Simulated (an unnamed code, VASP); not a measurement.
# Cu2SiO3 at 2 levels of theory: results, times and hardware

The system is a crystal of composition Cu2SiO3. A relaxation of cell and atoms at the r²SCAN+rVV10 level (6 atoms, 12×12×4 k mesh) took 39 min in VASP, with 1 MPI rank on an AMD EPYC (Zen 5).

Starting cell: 6 atoms, space group P-6m2, edges of 3.564, 3.564 and 5.429 Å, angles of 90°, 90° and 120°, 9.95 Å³ per atom. Relaxation of cell and atoms, computed with VASP 6.6.1. Settings: plane waves to 600 eV with PAW (Cu, O, Si); a 12×12×4 k mesh; no spin polarisation. r²SCAN+rVV10 took 39 min with 1 MPI rank on an AMD EPYC (Zen 5). Result: relaxed volume 10.16 Å³/atom, no gap.

The time of r²SCAN+rVV10 includes a first step with PBE, which took 94 s.

Starting cell: 6 atoms, space group P1, edges of 3.578, 3.610 and 5.467 Å, angles of 90.6°, 89.9° and 120.3°, 10.17 Å³ per atom. Relaxation of cell and atoms, run with the unnamed code. Further output: fields on a grid. Settings: plane waves to 420 eV with PAW; a 6×6×4 k mesh; no spin polarisation; PBEsol on 2 threads of an AMD EPYC 9R45 (Zen 5). Result: relaxed volume 11.26 Å³/atom, no gap.

Each step of the r²SCAN+rVV10 run was launched with `mpirun -np 1 vasp_std > vasp.out`.

Times are wall-clock times, each measured once on a shared host, where other jobs can slow it. The results hold for the settings shown, and need not be converged.
